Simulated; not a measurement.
What PBE and CCSD(T) cost for Si2H3ClF

Si2H3ClF has 7 atoms, and is taken here with a charge of +1 and with spin multiplicity 1. A run at the CCSD(T)/def2-TZVPP level (199 basis functions) finished in 72 s, on 2 threads of an Arm Neoverse V1. Every run below took under five minutes.

Neighbour distances: Si–Cl 1.96 Å, Si–Si 2.38 Å, Si–F 1.55 Å, Si–H 1.47 to 1.48 Å. Single points, run with an electronic-structure code. Settings: def2-TZVPP (199 functions). Hardware for each run: 2 threads of an Arm Neoverse V1.

Method     Energy (hartree)  Correlation energy (hartree)  HOMO–LUMO gap (eV)  Wall time  Notes
PBE-D4     −1140.12671       –                             –                   2.5 s
r²SCAN-D4  −1140.58068       –                             –                   6.0 s
B3LYP-D4   −1140.77065       –                             –                   3.5 s
PBE0-D4    −1140.21642       –                             6.66                3.8 s
ωB97M-V    −1140.61388       –                             –                   12 s
CCSD(T)    −1139.17256       −0.72039                      –                   72 s       16 frozen orbitals

On like hardware and at like settings, r²SCAN-D4 took about 2.4 times as long as PBE-D4, ωB97M-V about 4.8 times and CCSD(T) about 28 times.

The CCSD(T) run was launched with:
    dft run in.yaml --threads 2 --pin off --events-out ev --progress --plain --max-ram 4352MiB

Times are wall-clock times, each measured once on a host shared with other jobs, which makes it rough. The times of the program are those of a development build of December 2026. Unless noted, its times include a search for a lower state from other starts. Results belong to these settings; their convergence is not shown here.
